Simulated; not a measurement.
# How long does CCSD(T) take for AlH3?

AlH3 has 4 atoms, and is taken here as neutral and with spin multiplicity 1. A run at the CCSD(T)/def2-QZVPP level (160 basis functions) took 5.5 s, on 2 threads of an Arm Neoverse V2. Every run below took under ten seconds.

Neighbour distances: Al–H 1.67 Å, H–H 0.76 Å. No bond of normal length joins AlH and H2, which come within 2.20 Å. Single points, computed with an electronic-structure code. Each one ran with 2 threads of an Arm Neoverse V2.

| Method | Basis | Energy (hartree) | Correlation energy (hartree) | HOMO–LUMO gap (eV) | Wall time | Notes |
| --- | --- | --- | --- | --- | --- | --- |
| BLYP-D4 | def2-TZVPP (84 functions) | −244.16036 | – | – | 0.40 s |  |
| PBE-D4 | def2-TZVPP (84 functions) | −244.00913 | – | – | 0.35 s |  |
| B97M-V | def2-TZVPP (84 functions) | −244.09725 | – | – | 1.7 s |  |
| r²SCAN-D4 | def2-TZVPP (84 functions) | −244.11553 | – | – | 0.85 s |  |
| HF | STO-3G (12 functions) | −240.60343 | – | – | 0.05 s |  |
| B3LYP-D4 | def2-TZVPP (84 functions) | −244.18895 | – | – | 0.40 s |  |
| PBE0-D4 | def2-TZVPP (84 functions) | −244.03271 | – | 4.04 | 0.40 s |  |
| ωB97M-V | def2-TZVPP (84 functions) | −244.12432 | – | – | 1.4 s |  |
| PBE-QIDH | def2-TZVPP (84 functions) | −243.94006 | – | – | 0.65 s | 5 frozen orbitals |
| RPA@PBE | def2-TZVPP (84 functions) | −243.80367 | −0.23051 | – | 0.55 s | 5 frozen orbitals |
| CCSD(T) | def2-TZVPP (84 functions) | −243.71351 | −0.12707 | – | 0.60 s | 5 frozen orbitals |
| CCSD(T) | def2-QZVPP (160 functions) | −243.72497 | −0.13136 | – | 5.5 s | 5 frozen orbitals |

On like hardware and at like settings, ωB97M-V/def2-TZVPP took about 0.82 times as long as B97M-V/def2-TZVPP. A ratio under one can come from fewer iterations or a quieter host. No ratio to B97M-V/def2-TZVPP is drawn for the other higher levels, because of different settings or a very short run.

The CCSD(T)/def2-QZVPP run was launched with `dft run in.yaml --threads 2 --pin off --events-out ev --progress --plain --max-ram 4352MiB`.

Each time is the wall time of a single run on a shared host, where other jobs can slow it. The times of the program are those of a development build of December 2026. Unless noted, its times include a search for a lower state from other starts. The results hold for the settings shown, and need not be converged.
